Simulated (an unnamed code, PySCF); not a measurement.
# C4H6F3NO at 3 levels of theory: results, times and hardware

C4H6F3NO (SMILES CN(C=O)CC(F)(F)F) has 15 atoms, and is taken here as neutral and with spin multiplicity 1. An NMR calculation at the PBE0/pcSseg-1 level (183 basis functions) needed 27 s in PySCF, on 1 thread of an Arm Neoverse V2.

Neighbour distances include: C–F 1.34 to 1.35 Å, C–O 1.20 Å, C–N 1.35 to 1.44 Å, C–C 1.53 Å. NMR calculations, computed with PySCF 2.14.0 (with in-house routines). Settings: pcSseg-1 (183 functions); density fitting. Each run used 1 thread of an Arm Neoverse V2.
- OPBE: 35 s; mean C shielding 96.3 ppm, mean H shielding 27.40 ppm, HOMO–LUMO gap 5.53 eV
- PBE0 (also field gradients): 27 s; mean C shielding 91.7 ppm, mean H shielding 27.43 ppm, HOMO–LUMO gap 8.01 eV

No cost ratio is given, since the runs differ in settings.

Neighbour distances include: C–F 1.34 to 1.35 Å, C–O 1.20 Å, C–N 1.35 to 1.44 Å, C–C 1.53 Å. Single point, run with the unnamed code. Settings: def2-SVP (156 functions); no search from other starts. r²SCAN-D4 result: energy −584.84091 hartree.

The r²SCAN-D4/def2-SVP run was launched with `dft run input.yaml --threads 4 --pin off --max-ram 7830MiB --events-out events.jsonl --progress --plain --runs-dir runs`.

Times are wall-clock times, each measured once on a shared host, where other jobs can slow it. The unnamed code was a development build of December 2026. The results hold for the settings shown, and need not be converged.
